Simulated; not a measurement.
# Sb2O3: results and run times by method

The system is a crystal of composition Sb2O3. A run at the r²SCAN level (10 atoms, 6×6×6 k mesh) finished in 2.1 min, on 1 thread of an Intel Xeon at 2.7 GHz.

Starting cell: 10 atoms, space group Fdd2, edges of 9.085, 5.178 and 8.790 Å, angles of 76.3°, 33.6° and 70.1°, 21.44 Å³ per atom. Relaxation of cell and atoms, computed with an electronic-structure code. Settings: plane waves to 420 eV with PAW; a 6×6×6 k mesh; no spin polarisation. PBE took 12 min on 1 thread of an Intel Xeon at 2.7 GHz. Result: relaxed volume 22.11 Å³/atom, gap 2.88 eV.

Another cell: 10 atoms, space group Fdd2, edges of 9.152, 5.272 and 8.802 Å, angles of 76.6°, 34.1° and 69.3°, 22.11 Å³ per atom. Single point with forces and stress, run with an electronic-structure code. Settings: plane waves to 500 eV with PAW; a 6×6×6 k mesh; no spin polarisation. r²SCAN took 2.1 min on 1 thread of an Intel Xeon at 2.7 GHz. Result: gap 3.17 eV, pressure −3.4 GPa, largest force 0.666 eV/Å.

The forces show that the atoms are well away from equilibrium.

The r²SCAN run was launched with `dft run input.yaml --threads 1 --pin off --max-ram 2560MiB --backend cpu --events-out ev --progress --plain --runs-dir out`.

Times are wall-clock times, each measured once on a shared host, where other jobs can slow it. The program was a development build of December 2026, and later builds may differ in speed. Gaps are read on the k mesh, which can miss the band edges. Results belong to these settings; their convergence is not shown here.
